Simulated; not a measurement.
# How long does r²SCAN take for Si2H3Cl2?

Si2H3Cl2 has 7 atoms, and is taken here as neutral and with spin multiplicity 2. A run at the r²SCAN-D4/def2-SVP level (87 basis functions) took 2.8 s, on 2 threads of an Intel Xeon Platinum 8375C (Ice Lake). Every run below took under ten seconds.

Neighbour distances: Si–Cl 2.07 to 2.10 Å, Si–Si 2.23 Å, Si–H 1.48 Å. No bond of normal length joins Si2HCl2, H and H, which come within 0.79 Å. Single points, run with an electronic-structure code. Settings: unrestricted. Each run used 2 threads of an Intel Xeon Platinum 8375C (Ice Lake).

| Method | Basis | Energy (hartree) | Wall time | Notes |
| --- | --- | --- | --- | --- |
| r²SCAN-D4 | def2-SVP (87 functions) | −1500.58250 | 2.8 s | no search from other starts |
| HF | STO-3G (39 functions) | −1482.07616 | 1.8 s |  |

No ratio is drawn from the two times, since the runs differ in settings.

The r²SCAN-D4/def2-SVP run was launched with `dft run input.yaml --threads 2 --pin off --max-ram 4350MiB --events-out events.jsonl --progress --plain --runs-dir runs`.

Times are wall-clock times, each measured once on a shared host, where other jobs can slow it. The program was a development build of December 2026, and later builds may differ in speed. Unless noted, its times include a search for a lower state from other starts. The results hold for the settings shown, and need not be converged.
